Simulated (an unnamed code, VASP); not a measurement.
Sr16Ti16CuO48 at 3 levels of theory: results, times and hardware

The system is a supercell of composition Sr16Ti16CuO48 with a charge of +1 per cell. A run at the HSE06 level (81 atoms, 1×1×1 k mesh) took 85 s in the unnamed code, on 8 threads of an AMD EPYC 9R14 (Zen 4).

Cell: 81 atoms, edges of 11.134 Å, angles of 60°, 12.05 Å³ per atom. Single points with forces, run with the unnamed code. Settings: no spin polarisation. Hardware for each run: 8 threads of an AMD EPYC 9R14 (Zen 4).

Method  Basis                         k mesh         Gap (eV)  Largest force (eV/Å)  Wall time
PBE     PAW (an earlier set), 420 eV  1×1×1 shifted  1.64      0.209                 11 s
r²SCAN  PAW (an earlier set), 500 eV  1×1×1          1.78      0.290                 11 s
HSE06   PAW (an earlier set), 420 eV  1×1×1          3.11      0.290                 85 s

No ratio to PBE is drawn for r²SCAN or HSE06, since the runs differ in settings.

Cell: 81 atoms, edges of 11.134 Å, angles of 60°, 12.05 Å³ per atom. Its atoms' positions may differ from those above. Single point with forces, stress and fields on a grid, computed with VASP 6.6.1. Settings: plane waves to 580 eV with PAW (Cu, O, Sr_sv, Ti_sv); a 1×1×1 k mesh; no spin polarisation; r²SCAN on one NVIDIA H100 GPU and 1 MPI rank on an AMD EPYC 7R13 (Zen 3). Result: largest force 0.303 eV/Å.

The HSE06 run was launched with:
    dft run input.yaml --threads 8 --pin off --max-ram 19783MiB --backend cpu --events-out ev --progress --plain --runs-dir out

Times are wall-clock times, each measured once on a shared host, where other jobs can slow it. The unnamed code was a development build of December 2026, and later builds may differ in speed. Gaps lie between the cell's highest filled and lowest empty level on the k mesh. Results belong to these settings; their convergence is not shown here.
